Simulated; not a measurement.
Timings for Be13Zn3Se16: PBEsol and HSE06

The system is a periodic cell of composition Be13Zn3Se16. A run at the HSE06+SOC level (128 atoms, 1×1×1 k mesh) finished in 28 min, on one NVIDIA GB300 GPU and 8 threads of an Arm Neoverse V2.

Cell: 128 atoms, space group Cm, edges of 14.787 Å, angles of 60°, 17.86 Å³ per atom. Single point with forces, populations and analysis of states, run with an electronic-structure code. Settings: plane waves to 420 eV with PAW; a 1×1×1 k mesh; noncollinear spin. HSE06+SOC took 28 min on one NVIDIA GB300 GPU and 8 threads of an Arm Neoverse V2. Result: gap 3.16 eV, largest force 0.213 eV/Å.

Starting cell: 128 atoms, space group P1, edges of 14.778 Å, angles of 60°, 17.83 Å³ per atom. Relaxation of the atoms and part of the cell, computed with an electronic-structure code. Further output: populations. Settings: plane waves to 420 eV with PAW; a 1×1×1 shifted k mesh; no spin polarisation. PBEsol took 12 s on one NVIDIA GB300 GPU and 8 threads of an Arm Neoverse V2. Result: relaxed volume 17.86 Å³/atom, gap 2.77 eV.

The HSE06+SOC run was launched with:
    dft run in.yaml --threads 8 --pin off --max-ram 118750MiB --runs-dir r --events-out ev --progress --plain --backend cuda --devices 0,

Times are wall-clock times, each measured once on a host shared with other jobs, which makes it rough. Other jobs may have used the GPU too. The program was a development build of December 2026, and later builds may differ in speed. With spin, its times can include a search for a lower state. Gaps are read on the k mesh, which can miss the band edges. The results hold for the settings shown, and need not be converged.
